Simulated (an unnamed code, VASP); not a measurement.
# Sr2PdSb2: results and run times by method

The system is a crystal of composition Sr2PdSb2. A relaxation of cell and atoms at the r²SCAN+rVV10 level (5 atoms, 8×8×8 k mesh) needed 3.8 min in the unnamed code, on 2 threads of an AMD EPYC (Zen 3).

Starting cell: 5 atoms, space group I4/mmm, edges of 8.225 Å, angles of 148.1°, 148.1° and 45.7°, 30.94 Å³ per atom. Relaxation of cell and atoms, computed with the unnamed code. Settings: plane waves to 500 eV with PAW; an 8×8×8 k mesh; no spin polarisation. r²SCAN+rVV10 took 3.8 min on 2 threads of an AMD EPYC (Zen 3). Result: relaxed volume 32.57 Å³/atom, no gap.

The cell is the same as at the start above. Single point with forces and stress, computed with VASP 6.6.1. Settings: plane waves to 500 eV with PAW (Pd, Sb, Sr_sv); a 6×6×6 k mesh; no spin polarisation; PBEsol. Result: no gap, pressure 0.1 GPa, largest force 0.013 eV/Å.

The r²SCAN+rVV10 run was launched with `dft run input.yaml --threads 2 --pin off --max-ram 2211MiB --backend cpu --events-out ev --progress --plain --runs-dir out`.

Each time is the wall time of a single run on a host shared with other jobs, which makes it rough. The unnamed code was a development build of December 2026, and later builds may differ in speed. Results belong to these settings; their convergence is not shown here.
